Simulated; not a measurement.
The cost of calculations on BSiNH6S

BSiNH6S (SMILES [SiH3]NBS) has 10 atoms, and is taken here as neutral and with spin multiplicity 1. A run at the CCSD(T)/def2-TZVPP level (230 basis functions) finished in 1.8 min, on 2 threads of an Arm Neoverse V1. Every run below took under five minutes.

Neighbour distances include: Si–N 1.74 Å, B–S 1.81 Å, B–N 1.40 Å, S–H 1.34 Å. Single points, computed with an electronic-structure code. Hardware for each run: 2 threads of an Arm Neoverse V1.

Method     Basis                       Energy (hartree)  Correlation energy (hartree)  HOMO–LUMO gap (eV)  Dipole (D)  Wall time  Notes
LDA        def2-TZVPP (230 functions)  −767.72596        –                             5.22                –           1.9 s
revPBE-D4  def2-TZVPP (230 functions)  −770.89410        –                             5.38                –           3.0 s
B97M-V     def2-TZVPP (230 functions)  −770.86178        –                             5.95                –           14 s
r²SCAN-D4  def2-TZVPP (230 functions)  −770.93213        –                             5.92                0.67        7.5 s      also forces
HSE06-D4   def2-TZVPP (230 functions)  −770.65520        –                             6.69                –           4.5 s
LC-ωPBE    def2-TZVPP (230 functions)  −770.77527        –                             12.31               –           3.7 s
PBE0-D4    def2-TZVPP (230 functions)  −770.67481        –                             7.47                –           4.3 s
PBE-QIDH   def2-TZVPP (230 functions)  −770.48910        –                             –                   –           7.5 s      12 frozen orbitals
MP2        def2-QZVPP (434 functions)  −769.92877        −0.66269                      –                   –           27 s       12 frozen orbitals
RPA@PBE    def2-TZVPP (230 functions)  −770.27353        −1.08357                      –                   –           7.5 s      12 frozen orbitals
CCSD(T)    def2-TZVPP (230 functions)  −769.93777        −0.69614                      –                   –           1.8 min    12 frozen orbitals

With matching settings and hardware, PBE-QIDH/def2-TZVPP took about 4.1 times as long as LDA/def2-TZVPP, RPA@PBE/def2-TZVPP about 4.1 times and CCSD(T)/def2-TZVPP about 58 times. No ratio to LDA/def2-TZVPP is drawn for r²SCAN-D4/def2-TZVPP or MP2/def2-QZVPP, since the runs differ in settings.

The CCSD(T)/def2-TZVPP run was launched with:
    dft run in.yaml --threads 2 --pin off --events-out ev --progress --plain --max-ram 4352MiB

Times are wall-clock times, each measured once on a shared host, where other jobs can slow it. The program was a development build of December 2026, and later builds may differ in speed. Unless noted, its times include a search for a lower state from other starts. Results belong to these settings; their convergence is not shown here.
